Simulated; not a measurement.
# How long does CCSD(T) take for SiNH6?

SiNH6 has 8 atoms, and is taken here as neutral and with spin multiplicity 2. A run at the CCSD(T)/def2-TZVPP level (157 basis functions) took 47 s, on 2 threads of an Arm Neoverse V1. Every run below took under a minute.

Neighbour distances: Si–N 1.75 Å, Si–H 1.48 to 1.49 Å, N–H 1.02 Å, H–H 0.75 Å. No bond of normal length joins H2 and SiNH4, which come within 2.69 Å. Single points, computed with an electronic-structure code. Settings: unrestricted. Each run used 2 threads of an Arm Neoverse V1.

| Method | Basis | Energy (hartree) | Correlation energy (hartree) | Wall time | Notes |
| --- | --- | --- | --- | --- | --- |
| BLYP-D4 | def2-TZVPP (157 functions) | −347.77241 | – | 3.0 s |  |
| PBE-D4 | def2-TZVPP (157 functions) | −347.56165 | – | 2.9 s |  |
| B97M-V | def2-TZVPP (157 functions) | −347.70789 | – | 9.0 s |  |
| r²SCAN-D4 | def2-TZVPP (157 functions) | −347.73318 | – | 5.5 s |  |
| B3LYP-D4 | def2-TZVPP (157 functions) | −347.83248 | – | 2.7 s |  |
| PBE0-D4 | def2-TZVPP (157 functions) | −347.59913 | – | 2.6 s |  |
| ωB97M-V | def2-TZVPP (157 functions) | −347.72580 | – | 12 s |  |
| PBE-QIDH | def2-TZVPP (157 functions) | −347.50389 | – | 4.3 s | 6 frozen orbitals |
| MP2 | def2-QZVPP (307 functions) | −347.21573 | −0.35869 | 20 s | 6 frozen orbitals |
| RPA@PBE | def2-TZVPP (157 functions) | −347.46039 | −0.65214 | 4.1 s | 6 frozen orbitals |
| CCSD(T) | def2-TZVPP (157 functions) | −347.23444 | −0.38995 | 47 s | 6 frozen orbitals |

No ratio to PBE-D4/def2-TZVPP is drawn for the higher levels, because of different settings or searches for a lower state.

The CCSD(T)/def2-TZVPP run was launched with `dft run in.yaml --threads 2 --pin off --events-out ev --progress --plain --max-ram 4352MiB`.

Each time is the wall time of a single run on a shared host, where other jobs can slow it. The program was a development build of December 2026, and later builds may differ in speed. Unless noted, its times include a search for a lower state from other starts. The results hold for the settings shown, and need not be converged.
